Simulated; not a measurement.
# What PBE and MP2 cost for Ga13N14H34

Ga13N14H34 has 61 atoms, and is taken here with a charge of +1 and with spin multiplicity 1. A run at the MP2/def2-SVP level (782 basis functions) needed 22 s, on one NVIDIA H100 GPU and 11 threads of an AMD EPYC 7R13 (Zen 3), building on an earlier run. Every run below took under a minute.

Neighbour distances: Ga–N 1.93 to 2.06 Å, Ga–H 1.57 to 1.60 Å, N–H 1.03 to 1.04 Å. Single points, run with an electronic-structure code. Settings: no search from other starts. Each one ran with one NVIDIA H100 GPU and 11 threads of an AMD EPYC 7R13 (Zen 3).

| Method | Basis | Energy (hartree) | Correlation energy (hartree) | HOMO–LUMO gap (eV) | Wall time | Notes |
| --- | --- | --- | --- | --- | --- | --- |
| PBE-D4 | def2-TZVP (1262 functions) | −25806.50514 | – | 4.00 | 19 s | density fitting; started from an earlier run; also forces |
| r²SCAN-D4 | def2-TZVP (1262 functions) | −25810.67678 | – | 4.65 | 18 s | density fitting; started from an earlier run |
| HF | 6-31G (545 functions) | −25780.70275 | – | 11.82 | 13 s | density fitting |
| B3LYP-D4 | 6-31G (545 functions) | −25807.26912 | – | 5.54 | 12 s | density fitting |
| PBE0-D4 | def2-TZVP (1262 functions) | −25807.08640 | – | 6.02 | 23 s | density fitting; started from an earlier run |
| MP2 | def2-SVP (782 functions) | −25786.57301 | −5.35466 | – | 22 s | 131 frozen orbitals; started from an earlier run |

No ratio to PBE-D4/def2-TZVP is drawn for the higher levels, since the runs differ in settings.

The MP2/def2-SVP run was launched with `dft run in.yaml --threads 11 --pin off --events-out ev --progress --plain --max-ram 174080MiB --backend cuda --devices 0, --max-vram 75GiB`.

Times are wall-clock times, each measured once on a host shared with other jobs, which makes it rough. The times of the program are those of a development build of December 2026. Results belong to these settings; their convergence is not shown here.
